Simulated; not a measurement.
What PBE and CCSD(T) cost for Zn2O

Zn2O has 3 atoms, and is taken here with a charge of +1 and with spin multiplicity 4, which need not be its ground state. A run at the CCSD(T)/def2-TZVPP level (159 basis functions) took 33 s, on 4 threads of an Arm Neoverse N1, building on an earlier run. Every run below took under a minute.

Neighbour distances: Zn–O 2.03 Å. Single points, computed with an electronic-structure code. Settings: unrestricted; no search from other starts. Each one ran with 4 threads of an Arm Neoverse N1.

Method     Basis                       Energy (hartree)  Correlation energy (hartree)  Wall time  Notes
PBE-D4     def2-TZVP (127 functions)   −3633.06290       –                             2.7 s      started from an earlier run
r²SCAN-D4  def2-TZVP (127 functions)   −3633.61089       –                             14 s       started from an earlier run
HF         STO-3G (41 functions)       −3588.63043       –                             3.5 s
BHLYP-D4   def2-TZVP (127 functions)   −3633.58163       –                             6.5 s      started from an earlier run
HSE06-D4   def2-TZVP (127 functions)   −3633.09729       –                             5.5 s      started from an earlier run
ωB97X-V    def2-TZVP (127 functions)   −3633.30409       –                             15 s       started from an earlier run
B2PLYP     def2-TZVP (127 functions)   −3633.02506       –                             7.0 s      19 frozen orbitals; started from an earlier run
MP2        def2-TZVP (127 functions)   −3631.18540       −0.94881                      2.7 s      19 frozen orbitals; started from an earlier run
RPA@PBE    def2-TZVP (127 functions)   −3631.42266       −1.27593                      3.9 s      19 frozen orbitals; started from an earlier run
CCSD(T)    def2-TZVPP (159 functions)  −3631.30374       −1.06681                      33 s       19 frozen orbitals; started from an earlier run

No ratio to PBE-D4/def2-TZVP is drawn for the higher levels, because of different settings or a start from an earlier run. ⟨S²⟩ of the unrestricted determinant reaches 5.68, against 3.75 for a pure spin state.

The CCSD(T)/def2-TZVPP run was launched with:
    dft run in.yaml --threads 4 --pin off --events-out ev --progress --plain --max-ram 3916MiB

Times are wall-clock times, each measured once on a shared host, where other jobs can slow it. The program was a development build of December 2026, and later builds may differ in speed. Results belong to these settings; their convergence is not shown here.
